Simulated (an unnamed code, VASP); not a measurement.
SrTiO3: results and run times by method

The system is a crystal of composition SrTiO3. A relaxation of cell and atoms at the r²SCAN+rVV10 level (10 atoms, 6×6×6 k mesh) took 4.6 h in VASP, with 1 MPI rank on an AMD EPYC (Zen 5).

Starting cell: 10 atoms, space group R3c, edges of 5.500 Å, angles of 60.1°, 11.79 Å³ per atom. Relaxation of cell and atoms, computed with VASP 6.6.1. Settings: plane waves to 660 eV with PAW (O, Sr_sv, Ti_sv); a 6×6×6 k mesh; no spin polarisation. r²SCAN+rVV10 took 4.6 h with 1 MPI rank on an AMD EPYC (Zen 5). Result: relaxed volume 11.88 Å³/atom, gap 2.36 eV.

The time of r²SCAN+rVV10 includes a first relaxation with PBE, which took 43 min.

Starting cell: 10 atoms, space group R3c, edges of 5.585 Å, angles of 58.7°, 11.96 Å³ per atom. Relaxation of cell and atoms, run with the unnamed code. Settings: plane waves to 420 eV with PAW; a 6×6×6 k mesh; no spin polarisation. PBEsol result: relaxed volume 11.79 Å³/atom, gap 2.12 eV.

Each step of the r²SCAN+rVV10 run was launched with:
    mpirun -np 1 vasp_std > vasp.out

Times are wall-clock times, each measured once on a host shared with other jobs, which makes it rough. The unnamed code was a development build of December 2026. Gaps are read on the k mesh, which can miss the band edges. Results belong to these settings; their convergence is not shown here.
